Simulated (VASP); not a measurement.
# Timings for BeCd2Te3: PBE and r²SCAN

The system is a crystal of composition BeCd2Te3. A run at the r²SCAN level (6 atoms, 8×8×8 k mesh) finished in 64 min in VASP, with 1 MPI rank on an Intel Xeon.

Cell: 6 atoms, space group Imm2, edges of 7.694 Å, angles of 146.8°, 60.5° and 131°, 31.10 Å³ per atom. Single points with forces and stress, computed with VASP 6.6.1. Settings: an 8×8×8 k mesh; no spin polarisation. Each one ran with 1 MPI rank on an Intel Xeon.
- PBE (plane waves to 600 eV with PAW (Be, Cd, Te)): 21 min; gap 1.13 eV, pressure 0.1 GPa, largest force 0.009 eV/Å
- r²SCAN (plane waves to 660 eV with PAW (Be, Cd, Te)): 64 min; gap 1.62 eV, pressure −0.8 GPa, largest force 0.140 eV/Å

No ratio is drawn from the two times, since the runs differ in settings. The time of r²SCAN includes a first step with PBE, which took 20 min.

Each step of the r²SCAN run was launched with `mpirun -np 1 vasp_std > vasp.out`.

Each time is the wall time of a single run on a host shared with other jobs, which makes it rough. Gaps are read on the k mesh, which can miss the band edges. Results belong to these settings; their convergence is not shown here.
